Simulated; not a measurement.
# LiAgSiH2 at 2 levels of theory: results, times and hardware

LiAgSiH2 has 5 atoms, and is taken here as neutral and with spin multiplicity 1. A run at the r²SCAN-D4/def2-SVP level (68 basis functions) took 2.2 s, on 1 thread of an Arm Neoverse V2. Every run below took under ten seconds.

Neighbour distances: Ag–Si 2.31 Å, Li–Ag 2.62 Å, Li–Si 2.57 Å, Ag–H 1.54 Å. Single points, computed with an electronic-structure code. Hardware for each run: 1 thread of an Arm Neoverse V2.

| Method | Basis | Energy (hartree) | Wall time | Notes |
| --- | --- | --- | --- | --- |
| r²SCAN-D4 | def2-SVP (68 functions) | −444.98483 | 2.2 s | no search from other starts; core potential |
| HF | STO-3G (43 functions) | −5440.60848 | 1.1 s |  |

No ratio is drawn from the two times, since the runs differ in settings.

The r²SCAN-D4/def2-SVP run was launched with `dft run input.yaml --threads 1 --pin off --max-ram 2610MiB --events-out events.jsonl --progress --plain --runs-dir runs`.

Each time is the wall time of a single run on a shared host, where other jobs can slow it. The program was a development build of December 2026, and later builds may differ in speed. Unless noted, its times include a search for a lower state from other starts. Results belong to these settings; their convergence is not shown here.
